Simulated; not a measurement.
# CH4BO: results and run times by method

CH4BO (SMILES CB[O-]) has 7 atoms, and is taken here with a charge of −1 and with spin multiplicity 3, which need not be its ground state. A run at the PBE0/def2-TZVPD level (150 basis functions) finished in 18 s, on 1 thread of an Intel Xeon Platinum 8259CL (Cascade Lake). Every run below took under a minute.

Neighbour distances: B–O 1.29 Å, B–C 1.63 Å, C–H 1.10 to 1.11 Å, B–H 1.28 Å. Single point, run with an electronic-structure code. Settings: def2-TZVPD (150 functions); unrestricted. PBE0 took 18 s on 1 thread of an Intel Xeon Platinum 8259CL (Cascade Lake). Result: energy −140.42085 hartree.

Another geometry was used too. Neighbour distances: B–O 1.27 Å, B–C 1.67 Å, C–H 1.09 Å, B–H 1.28 Å. Single point, run with an electronic-structure code. Settings: def2-SVPD (95 functions); unrestricted; no search from other starts. r²SCAN-D4 took 8.7 s on 1 thread of an Intel Xeon Platinum 8259CL (Cascade Lake). Result: energy −140.33694 hartree.

The PBE0/def2-TZVPD run was launched with `dft run input.yaml --threads 1 --pin off --max-ram 2610MiB --events-out events.jsonl --progress --plain --runs-dir runs`.

Times are wall-clock times, each measured once on a host shared with other jobs, which makes it rough. The program was a development build of December 2026, and later builds may differ in speed. Unless noted, its times include a search for a lower state from other starts. Results belong to these settings; their convergence is not shown here.
